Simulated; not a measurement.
# NaNH2SO: results and run times by method

NaNH2SO has 6 atoms, and is taken here as neutral and with spin multiplicity 1. A run at the CCSD(T)/def2-TZVPP level (164 basis functions) needed 46 s, on 2 threads of an Arm Neoverse V1. Every run below took under a minute.

Neighbour distances include: Na–S 2.84 Å, S–O 1.60 Å, N–S 1.80 Å, Na–O 2.07 Å. Single points, run with an electronic-structure code. Each run used 2 threads of an Arm Neoverse V1.
- PBE0 (def2-TZVPD, 176 functions; also forces): 4.5 s; energy −691.36626 hartree, HOMO–LUMO gap 2.85 eV, dipole 7.57 D
- CCSD(T) (def2-TZVPP, 164 functions; 8 frozen orbitals): 46 s; energy −690.78955 hartree, correlation energy −0.86265 hartree

No cost ratio is given, since the runs differ in settings.

Another geometry was used too. Neighbour distances include: Na–S 2.75 Å, S–O 1.55 Å, N–S 1.78 Å, Na–O 1.86 Å. Single point, run with an electronic-structure code. Settings: def2-SVP (71 functions); no search from other starts. r²SCAN-D4 took 1.4 s on 2 threads of an Arm Neoverse V1. Result: energy −691.24306 hartree.

The CCSD(T)/def2-TZVPP run was launched with `dft run input.yaml --threads 2 --pin off --max-ram 4350MiB --events-out events.jsonl --progress --plain --runs-dir runs`.

Each time is the wall time of a single run on a shared host, where other jobs can slow it. The program was a development build of December 2026, and later builds may differ in speed. Unless noted, its times include a search for a lower state from other starts. The results hold for the settings shown, and need not be converged.
